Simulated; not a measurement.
# Timings for Ga12NO16: PBE, HSE06 and more

The system is a supercell of composition Ga12NO16 with a charge of −1 per cell. A run at the HSE06 level (29 atoms, 1×1×1 shifted k mesh) needed 14 s, on one NVIDIA H100 GPU and 2 threads of an AMD EPYC 7R13 (Zen 3), building on an earlier run. Every run below took under a minute.

Cell: 29 atoms, edges of 9.250, 5.877 and 6.416 Å, angles of 103.3°, 103.9° and 90°, 11.34 Å³ per atom. Single points with forces, computed with an electronic-structure code. Settings: a 1×1×1 shifted k mesh; no spin polarisation. Each run used one NVIDIA H100 GPU and 2 threads of an AMD EPYC 7R13 (Zen 3).

| Method | Basis | Gap (eV) | Largest force (eV/Å) | Wall time | Notes |
| --- | --- | --- | --- | --- | --- |
| PBE | PAW (an earlier set), 550 eV | 2.60 | 0.014 | 5.0 s |  |
| r²SCAN | PAW (an earlier set), 500 eV | 3.02 | 0.337 | 4.0 s |  |
| HSE06 | PAW (an earlier set), 420 eV | 3.78 | 0.395 | 14 s | started from an earlier run; also populations and analysis of states |

No ratio to PBE is drawn for r²SCAN or HSE06, since the runs differ in settings. At one k point in this cell, the results of HSE06 may be off.

Times are wall-clock times, each measured once on a host shared with other jobs, which makes it rough. Other jobs may have used the GPU too. The times of the program are those of a development build of December 2026. Gaps lie between the cell's highest filled and lowest empty level on the k mesh. The 1×1×1 mesh is coarse, and a denser one would cost more. The results hold for the settings shown, and need not be converged.
